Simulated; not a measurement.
# How long does HSE06 take for Hf7O16?

The system is a supercell of composition Hf7O16 with a charge of +1 per cell. A run at the HSE06 level (23 atoms, 1×1×1 shifted k mesh) needed 45 s, on one NVIDIA H100 GPU and 2 threads of an AMD EPYC 7R13 (Zen 3), building on an earlier run.

Cell: 23 atoms, edges of 7.471, 6.784 and 7.336 Å, angles of 63.8°, 65.7° and 61.7°, 12.35 Å³ per atom. Single points with forces, computed with an electronic-structure code. Settings: plane waves to 420 eV with PAW (an earlier set); a 1×1×1 shifted k mesh; spin-polarised; total moment held. Hardware for each run: one NVIDIA H100 GPU and 2 threads of an AMD EPYC 7R13 (Zen 3).

| Method | Gap (eV) | Largest force (eV/Å) | Net moment (μB) | Wall time | Notes |
| --- | --- | --- | --- | --- | --- |
| PBE | 0.18 | 1.660 | 1.00 | 11 s |  |
| HSE06 | 1.27 | 3.076 | 1.00 | 45 s | started from an earlier run; also populations, field gradients and analysis of states |

No ratio is drawn from the two times, since the runs differ in settings. The gap is 1.09 eV wider with HSE06 than with PBE. At one k point in this cell, the results of HSE06 may be off. The forces show that the atoms are well away from equilibrium.

Times are wall-clock times, each measured once on a host shared with other jobs, which makes it rough. Other jobs may have used the GPU too. The times of the program are those of a development build of December 2026. With spin, its times can include a search for a lower state. Gaps lie between the cell's highest filled and lowest empty level on the k mesh. The 1×1×1 mesh is coarse, and a denser one would cost more. The results hold for the settings shown, and need not be converged.
